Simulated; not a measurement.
# BAsH6O at 12 levels of theory: results, times and hardware

BAsH6O has 9 atoms, and is taken here as neutral and with spin multiplicity 1. A run at the CCSD(T)/def2-TZVPP level (194 basis functions) finished in 64 s, on 4 threads of an Arm Neoverse V1.

Neighbour distances include: B–As 2.24 Å, B–O 1.54 Å, As–H 1.52 to 1.84 Å, O–H 0.96 Å. The geometry comes from a search for a transition state. Single points, computed with an electronic-structure code. Each one ran with 4 threads of an Arm Neoverse V1.

| Method | Basis | Energy (hartree) | Correlation energy (hartree) | HOMO–LUMO gap (eV) | Wall time | Notes |
| --- | --- | --- | --- | --- | --- | --- |
| LDA | def2-TZVPP (194 functions) | −2335.40133 | – | – | 0.96 s |  |
| PBE-D4 | def2-TZVPP (194 functions) | −2339.09379 | – | – | 1.6 s |  |
| B97M-V | def2-TZVPP (194 functions) | −2339.12240 | – | – | 7.5 s |  |
| r²SCAN-D4 | def2-TZVPP (194 functions) | −2339.48922 | – | – | 3.4 s |  |
| HF | STO-3G (34 functions) | −2310.88347 | – | – | 0.15 s |  |
| B3LYP-D4 | def2-TZVPP (194 functions) | −2339.61343 | – | – | 2.4 s |  |
| PBE0-D4 | def2-TZVPP (194 functions) | −2339.16379 | – | 7.16 | 2.4 s |  |
| ωB97M-V | def2-TZVPP (194 functions) | −2339.36586 | – | – | 7.5 s |  |
| B2PLYP | def2-TZVPP (194 functions) | −2339.09306 | – | – | 3.8 s | 11 frozen orbitals |
| MP2 | def2-QZVPP (383 functions) | −2338.24475 | −0.99130 | – | 16 s | 11 frozen orbitals |
| RPA@PBE | def2-TZVPP (194 functions) | −2338.25217 | −1.09643 | – | 3.8 s | 11 frozen orbitals |
| CCSD(T) | def2-TZVPP (194 functions) | −2337.93446 | −0.73113 | – | 64 s | 11 frozen orbitals |

On like hardware and at like settings, B2PLYP/def2-TZVPP took about 2.3 times as long as PBE-D4/def2-TZVPP, RPA@PBE/def2-TZVPP about 2.4 times and CCSD(T)/def2-TZVPP about 40 times. No ratio to PBE-D4/def2-TZVPP is drawn for MP2/def2-QZVPP, since the runs differ in settings.

The CCSD(T)/def2-TZVPP run was launched with `dft run in.yaml --threads 4 --pin off --events-out ev --progress --plain --max-ram 9574MiB`.

Each time is the wall time of a single run on a shared host, where other jobs can slow it. The times of the program are those of a development build of December 2026. Unless noted, its times include a search for a lower state from other starts. The results hold for the settings shown, and need not be converged.
